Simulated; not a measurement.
# The cost of calculations on Ga31P32

The system is a supercell of composition Ga31P32 with a charge of −2 per cell. A run at the HSE06 level (63 atoms, 1×1×1 shifted k mesh) needed 1.8 min, on one NVIDIA H100 GPU and 4 threads of an AMD EPYC 7R13 (Zen 3).

Cell: 63 atoms, edges of 10.877 Å, angles of 90°, 20.43 Å³ per atom. Single points with forces, populations and analysis of states, run with an electronic-structure code. Settings: a 1×1×1 shifted k mesh; spin-polarised; symmetry off. Each one ran with one NVIDIA H100 GPU and 4 threads of an AMD EPYC 7R13 (Zen 3).
- r²SCAN (plane waves to 500 eV with PAW): 18 s; gap 0.06 eV, largest force 0.364 eV/Å, net moment 1.00 μB
- HSE06 (plane waves to 420 eV with PAW): 1.8 min; largest force 0.322 eV/Å

No ratio is drawn from the two times, since the runs differ in settings. At one k point in this cell, the results of HSE06 may be off.

The HSE06 run was launched with `dft run in.yaml --threads 4 --pin off --max-ram 61750MiB --runs-dir r --events-out ev --progress --plain --backend cuda --devices 0, --max-vram 37GiB`.

Times are wall-clock times, each measured once on a host shared with other jobs, which makes it rough. Other jobs may have used the GPU too. The times of the program are those of a development build of December 2026. With spin, its times can include a search for a lower state. Gaps lie between the cell's highest filled and lowest empty level on the k mesh. The results hold for the settings shown, and need not be converged.
